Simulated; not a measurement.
# How long does r²SCAN take for CH4AlGaGe?

CH4AlGaGe has 8 atoms, and is taken here as neutral and with spin multiplicity 1. A run at the r²SCAN-D4/def2-SVP level (116 basis functions) needed 2.9 s, on 2 threads of an Intel Xeon Platinum 8259CL (Cascade Lake). Every run below took under ten seconds.

Neighbour distances include: Ge–C 1.94 Å, Ga–C 2.33 Å, Al–C 1.95 Å, Al–H 1.56 Å. No bond of normal length joins CH3AlGaGe and H, which come within 1.93 Å. Single points, computed with an electronic-structure code. Each one ran with 2 threads of an Intel Xeon Platinum 8259CL (Cascade Lake).

| Method | Basis | Energy (hartree) | HOMO–LUMO gap (eV) | Wall time | Notes |
| --- | --- | --- | --- | --- | --- |
| r²SCAN-D4 | def2-SVP (116 functions) | −4284.04853 | 2.42 | 2.9 s | no search from other starts |
| HF | STO-3G (54 functions) | −4231.18013 | – | 3.0 s |  |

No ratio is drawn from the two times, since the runs differ in settings.

The r²SCAN-D4/def2-SVP run was launched with `dft run input.yaml --threads 2 --pin off --max-ram 4350MiB --events-out events.jsonl --progress --plain --runs-dir runs`.

Times are wall-clock times, each measured once on a shared host, where other jobs can slow it. The times of the program are those of a development build of December 2026. Unless noted, its times include a search for a lower state from other starts. The results hold for the settings shown, and need not be converged.
